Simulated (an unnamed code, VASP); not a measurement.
# PbTeBr6 at 2 levels of theory: results, times and hardware

The system is a crystal of composition PbTeBr6. A relaxation of cell and atoms at the r²SCAN+rVV10 level (8 atoms, 4×4×4 k mesh) finished in 90 min in VASP, with 1 MPI rank on an AMD EPYC (Zen 5).

Starting cell: 8 atoms, space group Fm-3m, edges of 7.944 Å, angles of 120°, 120° and 90°, 44.30 Å³ per atom. Relaxation of cell and atoms, computed with VASP 6.6.1. Settings: plane waves to 550 eV with PAW (Br, Pb_d, Te); a 4×4×4 k mesh; no spin polarisation. r²SCAN+rVV10 took 90 min with 1 MPI rank on an AMD EPYC (Zen 5). Result: relaxed volume 44.84 Å³/atom, gap 0.35 eV.

The time of r²SCAN+rVV10 includes a first relaxation with PBE, which took 18 min.

Starting cell: 8 atoms, space group I4/mmm, edges of 7.546 Å, angles of 121.8°, 121.8° and 87°, 36.92 Å³ per atom. Relaxation of cell and atoms, run with the unnamed code. Further output: fields on a grid. Settings: plane waves to 420 eV with PAW; a 4×4×4 k mesh; no spin polarisation; PBEsol on 4 threads of an Arm Neoverse V2. Result: relaxed volume 44.30 Å³/atom, gap 0.09 eV.

Each step of the r²SCAN+rVV10 run was launched with `mpirun -np 1 vasp_std > vasp.out`.

Each time is the wall time of a single run on a shared host, where other jobs can slow it. The unnamed code was a development build of December 2026. Gaps are read on the k mesh, which can miss the band edges. The results hold for the settings shown, and need not be converged.
